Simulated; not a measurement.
# Timings for C2H2LiN: HF and r²SCAN

C2H2LiN has 6 atoms, and is taken here as neutral and with spin multiplicity 1. A run at the r²SCAN-D4/def2-SVP level (61 basis functions) took 1.8 s, on 2 threads of an Intel Xeon at 2.5 GHz (Skylake/Cascade Lake).

Neighbour distances include: C–N 1.30 to 1.45 Å, C–C 1.48 Å, Li–N 1.82 Å, Li–C 1.90 Å. Single points, computed with an electronic-structure code. Hardware for each run: 2 threads of an Intel Xeon at 2.5 GHz (Skylake/Cascade Lake).

| Method | Basis | Energy (hartree) | Wall time | Notes |
| --- | --- | --- | --- | --- |
| r²SCAN-D4 | def2-SVP (61 functions) | −139.42810 | 1.8 s | no search from other starts |
| HF | STO-3G (22 functions) | −136.96723 | 0.23 s |  |

No ratio is drawn from the two times, since the runs differ in settings.

The r²SCAN-D4/def2-SVP run was launched with `dft run input.yaml --threads 2 --pin off --max-ram 4350MiB --events-out events.jsonl --progress --plain --runs-dir runs`.

Times are wall-clock times, each measured once on a host shared with other jobs, which makes it rough. The times of the program are those of a development build of December 2026. Unless noted, its times include a search for a lower state from other starts. The results hold for the settings shown, and need not be converged.
